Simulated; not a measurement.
# La2Nb3: results and run times by method

The system is a crystal of composition La2Nb3. A run at the r²SCAN level (5 atoms, 6×6×6 k mesh) took 34 s, on 1 thread of an Arm Neoverse V1. Every run below took under five minutes.

Cell: 5 atoms, space group P-6m2, edges of 5.264, 5.264 and 5.616 Å, angles of 90°, 90° and 120°, 26.96 Å³ per atom. Single points with forces and stress, run with an electronic-structure code. Settings: a 6×6×6 k mesh; no spin polarisation. Each run used 1 thread of an Arm Neoverse V1.
- PBE (plane waves to 420 eV with PAW; also bands on a path, DOS, Bader charges, populations and fields on a grid): 2.4 min; no gap, pressure 0.0 GPa, largest force 0.005 eV/Å
- r²SCAN (plane waves to 500 eV with PAW): 34 s; no gap, pressure −0.4 GPa, largest force 0.293 eV/Å

No ratio is drawn from the two times, since the runs differ in settings.

The r²SCAN run was launched with `dft run input.yaml --threads 1 --pin off --max-ram 2560MiB --backend cpu --events-out ev --progress --plain --runs-dir out`.

Each time is the wall time of a single run on a shared host, where other jobs can slow it. The program was a development build of December 2026, and later builds may differ in speed. The results hold for the settings shown, and need not be converged.
